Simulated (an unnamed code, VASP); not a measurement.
# Al3BSb4: results and run times by method

The system is a crystal of composition Al3BSb4. A run at the HSE06 level (8 atoms, 4×2×4 k mesh) needed 73 s in the unnamed code, on 4 threads of an AMD EPYC 9R45 (Zen 5).

Cell: 8 atoms, space group Pmm2, edges of 4.181, 8.432 and 5.994 Å, angles of 90°, 26.42 Å³ per atom. Single points with forces, stress and bands on a path, run with the unnamed code. Settings: no spin polarisation. Each run used 4 threads of an AMD EPYC 9R45 (Zen 5).
- PBE (plane waves to 420 eV with PAW; 6×4×4 mesh; also fields on a grid): 6.5 s; gap 0.29 eV, pressure 1.1 GPa, largest force 0.137 eV/Å
- r²SCAN (plane waves to 500 eV with PAW; 6×4×4 mesh; also fields on a grid): 6.5 s; gap 0.48 eV, pressure 0.0 GPa, largest force 0.003 eV/Å
- HSE06 (plane waves to 420 eV with PAW; 4×2×4 mesh): 73 s; gap 0.86 eV, pressure −0.4 GPa, largest force 0.124 eV/Å
- PBE0 (plane waves to 420 eV with PAW; 4×2×4 mesh; also fields on a grid): 73 s; gap 1.50 eV, pressure −0.5 GPa, largest force 0.121 eV/Å

No ratio to PBE is drawn for r²SCAN, HSE06 or PBE0, since the runs differ in settings.

Starting cell: 8 atoms, space group Pmm2, edges of 4.208, 8.484 and 6.034 Å, angles of 90°, 26.93 Å³ per atom. Relaxation of cell and atoms, run with VASP 6.6.1. Settings: plane waves to 550 eV with PAW (Al, B, Sb); a 6×4×4 k mesh; no spin polarisation; r²SCAN. Result: relaxed volume 26.50 Å³/atom, gap 0.47 eV.

The HSE06 run was launched with `dft run input.yaml --threads 4 --pin off --max-ram 6451MiB --backend cpu --events-out ev --progress --plain --runs-dir out`.

Each time is the wall time of a single run on a shared host, where other jobs can slow it. The times of the unnamed code are those of a development build of December 2026. Gaps are read on the k mesh, which can miss the band edges. Results belong to these settings; their convergence is not shown here.
